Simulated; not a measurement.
# C23H26F6INO4S2 at 2 levels of theory: results, times and hardware

C23H26F6INO4S2 (SMILES CC(C)(C)c1ccc([I+]c2ccc(C(C)(C)C)cc2)cc1.O=S1(=O)[N-]S(=O)(=O)C(F)(F)C(F)(F)C1(F)F) has 63 atoms, and is taken here as neutral and with spin multiplicity 3, which need not be its ground state. A run at the PBE0-D4/def2-SVP level (668 basis functions) took 34 s, on one NVIDIA H100 GPU and 2 threads of an AMD EPYC 7R13 (Zen 3).

Neighbour distances include: C–I 2.13 to 2.14 Å, S–O 1.48 Å, N–S 1.63 Å, C–S 1.90 Å. No bond of normal length joins C20H26I and C3F6NO4S2, which come within 2.52 Å. Single points, computed with an electronic-structure code. Settings: def2-SVP (668 functions); unrestricted; no search from other starts; density fitting; core potential. Each run used one NVIDIA H100 GPU and 2 threads of an AMD EPYC 7R13 (Zen 3).
- PBE-D4 (started from an earlier run): 23 s; energy −2936.61305 hartree
- PBE0-D4: 34 s; energy −2936.73723 hartree

No cost ratio is given, since the runs differ in settings.

The PBE0-D4 run was launched with `dft run in.yaml --threads 2 --pin off --events-out ev --progress --plain --max-ram 32768MiB --backend cuda --devices 0, --max-vram 18GiB`.

Times are wall-clock times, each measured once on a host shared with other jobs, which makes it rough. Other jobs may have used the GPU too. The program was a development build of December 2026, and later builds may differ in speed. The results hold for the settings shown, and need not be converged.
